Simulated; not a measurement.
# Timings for Pt3B2: PBE and r²SCAN

The system is a crystal of composition Pt3B2. A run at the r²SCAN level (5 atoms, 12×12×8 k mesh) finished in 2.5 min, on 1 thread of an Arm Neoverse V1. Every run below took under five minutes.

Cell: 5 atoms, space group P-3m1, edges of 3.625, 3.625 and 5.542 Å, angles of 90°, 90° and 120°, 12.61 Å³ per atom. Single points with forces, stress, bands on a path, DOS, Bader charges and populations, run with an electronic-structure code. Settings: a 12×12×8 k mesh; no spin polarisation. Hardware for each run: 1 thread of an Arm Neoverse V1.
- PBE (plane waves to 420 eV with PAW; also fields on a grid): 98 s; no gap, pressure 0.0 GPa, largest force 0.000 eV/Å
- r²SCAN (plane waves to 500 eV with PAW): 2.5 min; no gap, pressure −4.0 GPa, largest force 0.128 eV/Å

No ratio is drawn from the two times, since the runs differ in settings.

The r²SCAN run was launched with `dft run input.yaml --threads 1 --pin off --max-ram 2560MiB --backend cpu --events-out ev --progress --plain --runs-dir out`.

Times are wall-clock times, each measured once on a shared host, where other jobs can slow it. The times of the program are those of a development build of December 2026. The results hold for the settings shown, and need not be converged.
